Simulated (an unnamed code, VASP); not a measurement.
# What HSE06 cost for Hg3CdTe4

The system is an interface cell of composition Hg3CdTe4. A run at the HSE06 level (8 atoms, 4×3×2 k mesh) took 8.9 s in the unnamed code, on one NVIDIA GB200 GPU and 8 threads of an Arm Neoverse V2.

Cell: 8 atoms, edges of 4.589, 6.489 and 9.228 Å, angles of 90°. Single point with forces, populations and analysis of states, run with the unnamed code. Settings: plane waves to 420 eV with PAW; a 4×3×2 k mesh; no spin polarisation. HSE06 took 8.9 s on one NVIDIA GB200 GPU and 8 threads of an Arm Neoverse V2. Result: gap 0.35 eV, largest force 0.034 eV/Å.

The cell is the same as above. Single point with forces and stress, computed with VASP 6.6.1. Settings: plane waves to 400 eV with PAW (Cd, Hg, Te); a 6×4×3 k mesh; no spin polarisation. PBEsol result: gap 0.02 eV.

The HSE06 run was launched with `dft run in.yaml --threads 8 --pin off --max-ram 118750MiB --runs-dir r --events-out ev --progress --plain --backend cuda --devices 0, --max-vram 170GiB`.

Times are wall-clock times, each measured once on a host shared with other jobs, which makes it rough. Other jobs may have used the GPU too. The unnamed code was a development build of December 2026, and later builds may differ in speed. Gaps lie between the cell's highest filled and lowest empty level on the k mesh. The results hold for the settings shown, and need not be converged.
